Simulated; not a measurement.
# How long does MP2 take for BSeCl?

BSeCl (SMILES ClB=[Se]) has 3 atoms, and is taken here as neutral and with spin multiplicity 1. A geometry optimisation at the MP2/def2-TZVPP level (121 basis functions) took 33 s, on 2 threads of an Intel Xeon at 2.5 GHz (Skylake/Cascade Lake). Every run below took under five minutes.

Neighbour distances at the start: B–Se 1.74 Å, B–Cl 1.68 Å. Geometry optimisations, run with an electronic-structure code.

| Method | Basis | Energy (hartree) | Correlation energy (hartree) | Dipole (D) | Wall time | Hardware | Notes |
| --- | --- | --- | --- | --- | --- | --- | --- |
| PBE-D4 | def2-TZVPP (121 functions) | −2886.09690 | – | 1.40 | 20 s | 2 threads, Intel Xeon at 2.5 GHz (Skylake/Cascade Lake) |  |
| r²SCAN-D4 | def2-TZVPP (121 functions) | −2886.62303 | – | 1.57 | 26 s | 2 threads, Intel Xeon at 2.5 GHz (Skylake/Cascade Lake) |  |
| B3LYP-D4 | def2-TZVPP (121 functions) | −2886.73540 | – | 1.50 | 25 s | 2 threads, Intel Xeon at 2.5 GHz (Skylake/Cascade Lake) |  |
| B2PLYP | def2-TZVPP (121 functions) | −2886.14975 | – | – | 70 s | 2 threads, Intel Xeon at 2.5 GHz (Skylake/Cascade Lake) | 15 frozen orbitals |
| MP2 | def2-TZVPP (121 functions) | −2884.64509 | −0.54310 | – | 33 s | 2 threads, Intel Xeon at 2.5 GHz (Skylake/Cascade Lake) | 15 frozen orbitals |
| CCSD(T) | cc-pV(T+d)Z | −2884.69426 | −0.54009 | – | 2.8 min | 4 threads, Intel Xeon Platinum 8175M (Skylake) | 15 frozen orbitals |

No ratio to PBE-D4/def2-TZVPP is drawn for the higher levels, because of different hardware or settings or possibly different numbers of steps.

The MP2/def2-TZVPP run was launched with `dft run input.yaml --threads 2 --pin off --max-ram 5120MiB --backend cpu --events-out ev --progress --plain --runs-dir out`.

Each time is the wall time of a single run on a shared host, where other jobs can slow it. The times of the program are those of a development build of December 2026. Unless noted, its times include a search for a lower state from other starts. The results hold for the settings shown, and need not be converged.
